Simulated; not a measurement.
# What PBE and CCSD(T) cost for CH7NSn

CH7NSn has 10 atoms, and is taken here as neutral and with spin multiplicity 1. A run at the CCSD(T)/def2-TZVPP level (210 basis functions) took 66 s, on 4 threads of an Arm Neoverse V2. Every run below took under five minutes.

Neighbour distances include: Sn–N 2.03 Å, C–N 1.46 Å, Sn–H 1.73 to 1.74 Å, N–H 1.12 Å. No bond of normal length joins CH6NSn and H, which come within 1.05 Å. The geometry comes from a search for a transition state. Single points, computed with an electronic-structure code. Settings: core potential. Each run used 4 threads of an Arm Neoverse V2.

| Method | Basis | Energy (hartree) | Correlation energy (hartree) | HOMO–LUMO gap (eV) | Wall time | Notes |
| --- | --- | --- | --- | --- | --- | --- |
| LDA | def2-TZVPP (210 functions) | −310.05046 | – | – | 1.4 s |  |
| PBE-D4 | def2-TZVPP (210 functions) | −311.12597 | – | – | 2.5 s |  |
| B97M-V | def2-TZVPP (210 functions) | −311.23920 | – | – | 5.0 s |  |
| r²SCAN-D4 | def2-TZVPP (210 functions) | −311.26800 | – | – | 4.6 s |  |
| B3LYP-D4 | def2-TZVPP (210 functions) | −311.33568 | – | – | 1.5 s |  |
| PBE0-D4 | def2-TZVPP (210 functions) | −311.12721 | – | 2.58 | 1.6 s |  |
| ωB97M-V | def2-TZVPP (210 functions) | −311.10876 | – | – | 4.9 s |  |
| B2PLYP | def2-TZVPP (210 functions) | −310.93923 | – | – | 4.0 s | 6 frozen orbitals |
| MP2 | def2-QZVPP (406 functions) | −310.58483 | −1.02500 | – | 20 s | 6 frozen orbitals |
| RPA@PBE | def2-TZVPP (210 functions) | −310.73962 | −1.23608 | – | 7.0 s | 6 frozen orbitals |
| CCSD(T) | def2-TZVPP (210 functions) | −310.39850 | −0.84563 | – | 66 s | 6 frozen orbitals |

With matching settings and hardware, B2PLYP/def2-TZVPP took about 1.6 times as long as PBE-D4/def2-TZVPP, RPA@PBE/def2-TZVPP about 2.8 times and CCSD(T)/def2-TZVPP about 26 times. No ratio to PBE-D4/def2-TZVPP is drawn for MP2/def2-QZVPP, since the runs differ in settings.

The CCSD(T)/def2-TZVPP run was launched with `dft run in.yaml --threads 4 --pin off --events-out ev --progress --plain --max-ram 9574MiB`.

Each time is the wall time of a single run on a shared host, where other jobs can slow it. The program was a development build of December 2026, and later builds may differ in speed. Unless noted, its times include a search for a lower state from other starts. The results hold for the settings shown, and need not be converged.
